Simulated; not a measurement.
# The cost of calculations on AlSi2H5

AlSi2H5 has 8 atoms, and is taken here as neutral and with spin multiplicity 1. A run at the CCSD(T)/def2-TZVPP level (196 basis functions) finished in 30 s, on 2 threads of an Arm Neoverse V2. Every run below took under a minute.

Neighbour distances: Si–Si 2.15 Å, Al–Si 2.38 Å, Si–H 1.48 to 1.49 Å, Al–H 1.59 Å. Single points, run with an electronic-structure code. Settings: def2-TZVPP (196 functions). Hardware for each run: 2 threads of an Arm Neoverse V2.
- PBE-D4: 2.3 s; energy −823.93933 hartree
- r²SCAN-D4: 4.6 s; energy −824.29263 hartree
- B3LYP-D4: 2.8 s; energy −824.45675 hartree
- PBE0-D4: 3.3 s; energy −824.01779 hartree, HOMO–LUMO gap 3.61 eV
- ωB97M-V: 11 s; energy −824.29410 hartree
- CCSD(T) (15 frozen orbitals): 30 s; energy −823.03715 hartree, correlation energy −0.39101 hartree

On like hardware and at like settings, r²SCAN-D4 took about 2.0 times as long as PBE-D4, ωB97M-V about 4.6 times and CCSD(T) about 13 times.

The CCSD(T) run was launched with `dft run in.yaml --threads 2 --pin off --events-out ev --progress --plain --max-ram 4352MiB`.

Each time is the wall time of a single run on a host shared with other jobs, which makes it rough. The program was a development build of December 2026, and later builds may differ in speed. Unless noted, its times include a search for a lower state from other starts. Results belong to these settings; their convergence is not shown here.
